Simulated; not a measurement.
# What PBE and CCSD(T) cost for C3H8BNO

C3H8BNO (SMILES C=C(N)B(C)O) has 14 atoms, and is taken here as neutral and with spin multiplicity 1. A run at the CCSD(T)/def2-TZVPP level (298 basis functions) took 18 min, on 4 threads of an Arm Neoverse V1.

Neighbour distances include: C–N 1.38 Å, B–O 1.36 Å, C–C 1.34 Å, B–C 1.57 to 1.58 Å. Single points, run with an electronic-structure code. Each run used 4 threads of an Arm Neoverse V1.

| Method | Basis | Energy (hartree) | Correlation energy (hartree) | HOMO–LUMO gap (eV) | Dipole (D) | Wall time | Notes |
| --- | --- | --- | --- | --- | --- | --- | --- |
| PBE-D4 | def2-TZVPP (298 functions) | −273.78023 | – | 3.56 | 1.61 | 3.5 s | also forces |
| r²SCAN-D4 | def2-TZVPP (298 functions) | −273.96705 | – | 3.98 | 1.63 | 6.5 s | also forces |
| PBE0-D4 | def2-TZVPP (298 functions) | −273.80433 | – | 5.63 | – | 4.0 s |  |
| ωB97M-V | def2-TZVPP (298 functions) | −274.00492 | – | 9.88 | 1.56 | 16 s | also forces |
| ωB97X-V | def2-TZVPP (298 functions) | −274.03725 | – | 10.11 | – | 11 s |  |
| B2PLYP | def2-TZVPP (298 functions) | −273.89364 | – | – | – | 9.0 s | 6 frozen orbitals |
| MP2 | def2-QZVPP (582 functions) | −273.55508 | −1.12331 | – | – | 41 s | 6 frozen orbitals |
| CCSD(T) | def2-TZVPP (298 functions) | −273.55627 | −1.13728 | – | – | 18 min | 6 frozen orbitals |

On like hardware and at like settings, r²SCAN-D4/def2-TZVPP took about 1.9 times as long as PBE-D4/def2-TZVPP, and ωB97M-V/def2-TZVPP about 4.5 times. No ratio to PBE-D4/def2-TZVPP is drawn for the other higher levels, since the runs differ in settings.

The CCSD(T)/def2-TZVPP run was launched with `dft run in.yaml --threads 4 --pin off --events-out ev --progress --plain --max-ram 10444MiB`.

Times are wall-clock times, each measured once on a host shared with other jobs, which makes it rough. The program was a development build of December 2026, and later builds may differ in speed. Unless noted, its times include a search for a lower state from other starts. The results hold for the settings shown, and need not be converged.
